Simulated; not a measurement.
# How long does CCSD(T) take for C3H8AlCl2N?

C3H8AlCl2N (SMILES CC(C)[NH][Al]([Cl])[Cl]) has 15 atoms, and is taken here as neutral and with spin multiplicity 1. A run at the CCSD(T)/def2-SVP level (150 basis functions) took 42 s, on 4 threads of an Intel Xeon at 2.5 GHz. Every run below took under a minute.

Neighbour distances include: Al–Cl 2.08 Å, Al–N 1.75 Å, C–N 1.46 Å, C–C 1.52 Å. Single points, computed with an electronic-structure code. Each one ran with 4 threads of an Intel Xeon at 2.5 GHz.

| Method | Basis | Energy (hartree) | Correlation energy (hartree) | HOMO–LUMO gap (eV) | Dipole (D) | Wall time | Notes |
| --- | --- | --- | --- | --- | --- | --- | --- |
| BLYP-D4 | def2-TZVPP (362 functions) | −1336.94282 | – | 4.53 | – | 12 s |  |
| revPBE-D4 | def2-TZVPP (362 functions) | −1336.76410 | – | 4.65 | – | 13 s |  |
| B97M-V | def2-TZVPP (362 functions) | −1336.71302 | – | 5.18 | – | 30 s |  |
| r²SCAN-D4 | def2-TZVPP (362 functions) | −1336.82549 | – | 5.28 | 2.48 | 21 s | also forces |
| HSE06-D4 | def2-TZVPP (362 functions) | −1336.36291 | – | 5.97 | – | 22 s |  |
| PBE0-D4 | def2-TZVPP (362 functions) | −1336.39540 | – | 6.74 | – | 20 s |  |
| r²SCAN0-D4 | def2-TZVPP (362 functions) | −1336.80058 | – | 7.17 | – | 26 s |  |
| PBE-QIDH | def2-TZVPP (362 functions) | −1336.11201 | – | – | – | 32 s | 19 frozen orbitals |
| MP2 | def2-TZVPP (362 functions) | −1335.11114 | −1.18297 | – | – | 24 s | 19 frozen orbitals |
| RPA@PBE | def2-TZVPP (362 functions) | −1335.80636 | −1.95193 | – | – | 26 s | 19 frozen orbitals |
| CCSD(T) | def2-SVP (150 functions) | −1334.35632 | −1.02091 | – | – | 42 s | 19 frozen orbitals |

At the same numerical settings on the same kind of machine, PBE-QIDH/def2-TZVPP took about 2.7 times as long as BLYP-D4/def2-TZVPP, MP2/def2-TZVPP about 2.1 times and RPA@PBE/def2-TZVPP about 2.2 times. No ratio to BLYP-D4/def2-TZVPP is drawn for r²SCAN-D4/def2-TZVPP or CCSD(T)/def2-SVP, since the runs differ in settings.

The CCSD(T)/def2-SVP run was launched with `dft run in.yaml --threads 4 --pin off --events-out ev --progress --plain --max-ram 11315MiB`.

Times are wall-clock times, each measured once on a shared host, where other jobs can slow it. The program was a development build of December 2026, and later builds may differ in speed. Unless noted, its times include a search for a lower state from other starts. The results hold for the settings shown, and need not be converged.
